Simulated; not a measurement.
# C5H6N2O2: results and run times by method

C5H6N2O2 (SMILES Cn1cnc(C(=O)O)c1) has 15 atoms, and is taken here as neutral and with spin multiplicity 1. A run at the CCSD(T)/def2-SVP level (156 basis functions) took 70 s, on 4 threads of an Arm Neoverse V1. Every run below took under five minutes.

Neighbour distances include: C–O 1.21 to 1.34 Å, C–N 1.31 to 1.45 Å, C–C 1.39 to 1.47 Å, O–H 0.97 Å. Single points, run with an electronic-structure code. Each run used 4 threads of an Arm Neoverse V1.
- MP2 (def2-TZVPP, 363 functions; 9 frozen orbitals): 13 s; energy −453.30685 hartree, correlation energy −1.66050 hartree
- CCSD(T) (def2-SVP, 156 functions; 9 frozen orbitals): 70 s; energy −452.56136 hartree, correlation energy −1.43350 hartree

No ratio is drawn from the two times, since the runs differ in settings.

Another geometry was used too. Neighbour distances include: C–O 1.21 to 1.34 Å, C–N 1.30 to 1.44 Å, C–C 1.38 to 1.46 Å, O–H 0.97 Å. Single point, computed with an electronic-structure code. Settings: def2-SVP (156 functions); no search from other starts. r²SCAN-D4 took 2.5 s on 4 threads of an Arm Neoverse V1. Result: energy −453.53466 hartree.

The CCSD(T)/def2-SVP run was launched with `dft run input.yaml --threads 4 --pin off --max-ram 7830MiB --events-out events.jsonl --progress --plain --runs-dir runs`.

Each time is the wall time of a single run on a shared host, where other jobs can slow it. The times of the program are those of a development build of December 2026. Unless noted, its times include a search for a lower state from other starts. Results belong to these settings; their convergence is not shown here.
